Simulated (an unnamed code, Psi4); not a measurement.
# How long does MP2 take for C2H5AlBN?

C2H5AlBN has 10 atoms, and is taken here with a charge of +1 and with spin multiplicity 2. A run at the MP2/def2-SVPD level (144 basis functions) finished in 4.8 s in Psi4, on 1 thread of an Intel Xeon Platinum 8375C (Ice Lake).

Neighbour distances include: Al–N 1.85 Å, Al–C 1.92 to 2.22 Å, C–N 1.36 Å, C–C 1.39 Å. Single points with forces, computed with the unnamed code. Settings: unrestricted. Each run used 2 threads of an Arm Neoverse V2.
- revPBE0-D3(BJ)-ATM (aug-cc-pVDZ, 164 functions): energy −400.82962 hartree
- B2PLYP (aug-cc-pVTZ, 349 functions; 9 frozen orbitals): energy −400.72874 hartree

Another geometry was used too. Neighbour distances include: Al–N 1.89 Å, Al–C 1.94 to 2.26 Å, C–N 1.37 Å, C–C 1.40 Å. Single point, computed with Psi4 1.11. Settings: def2-SVPD (144 functions); unrestricted; density fitting; density fitting for correlation. MP2 (9 frozen orbitals) took 4.8 s on 1 thread of an Intel Xeon Platinum 8375C (Ice Lake). Result: energy −399.71819 hartree, correlation energy −0.55466 hartree.

The MP2/def2-SVPD run was launched with `psi4 -i input.inp -o input.out -n 1`.

Each time is the wall time of a single run on a host shared with other jobs, which makes it rough. The unnamed code was a development build of December 2026. Results belong to these settings; their convergence is not shown here.
